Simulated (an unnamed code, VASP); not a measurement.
# Ti2CuSb3: results and run times by method

The system is a crystal of composition Ti2CuSb3. A run at the HSE06 level (6 atoms, 4×4×2 k mesh) took 48 s in the unnamed code, on 4 threads of an Arm Neoverse V1.

Cell: 6 atoms, space group P-4m2, edges of 3.788, 3.788 and 8.255 Å, angles of 90°, 19.75 Å³ per atom. Single points with forces and stress, run with the unnamed code. Settings: no spin polarisation.

| Method | Basis | k mesh | Gap (eV) | Pressure (GPa) | Largest force (eV/Å) | Wall time | Hardware | Notes |
| --- | --- | --- | --- | --- | --- | --- | --- | --- |
| PBE | PAW, 420 eV | 6×6×4 | none | 1.2 | 0.083 | 16 s | 2 threads, AMD EPYC 7R13 (Zen 3) | also bands on a path |
| PBEsol | PAW, 420 eV | 4×4×2 | none | −3.0 | 0.175 | 2.0 s | 4 threads, Arm Neoverse V1 |  |
| r²SCAN | PAW, 500 eV | 6×6×4 | none | 0.0 | 0.000 | 20 s | 2 threads, AMD EPYC 7R13 (Zen 3) | also bands on a path and fields on a grid |
| HSE06 | PAW, 420 eV | 4×4×2 | none | −1.1 | 0.207 | 48 s | 4 threads, Arm Neoverse V1 |  |

On like hardware and at like settings, HSE06 took about 24 times as long as PBEsol. No ratio to PBEsol is drawn for r²SCAN, since the runs differ in hardware and settings.

Starting cell: 6 atoms, space group P-4m2, edges of 3.924, 3.924 and 8.645 Å, angles of 90°, 22.18 Å³ per atom. Relaxations of cell and atoms, run with VASP 6.6.1. Settings: no spin polarisation. Each one ran with 1 MPI rank on an Intel Xeon.

| Method | Basis | k mesh | Relaxed volume (Å³/atom) | Gap (eV) |
| --- | --- | --- | --- | --- |
| PBEsol | PAW (Cu, Sb, Ti_sv), 600 eV | 4×4×2 | 19.17 | none |
| r²SCAN | PAW (Cu, Sb, Ti_sv), 660 eV | 6×6×4 | 19.79 | none |

The HSE06 run was launched with `dft run input.yaml --threads 4 --pin off --max-ram 4608MiB --backend cpu --events-out ev --progress --plain --runs-dir out`.

Times are wall-clock times, each measured once on a host shared with other jobs, which makes it rough. The times of the unnamed code are those of a development build of December 2026. Results belong to these settings; their convergence is not shown here.
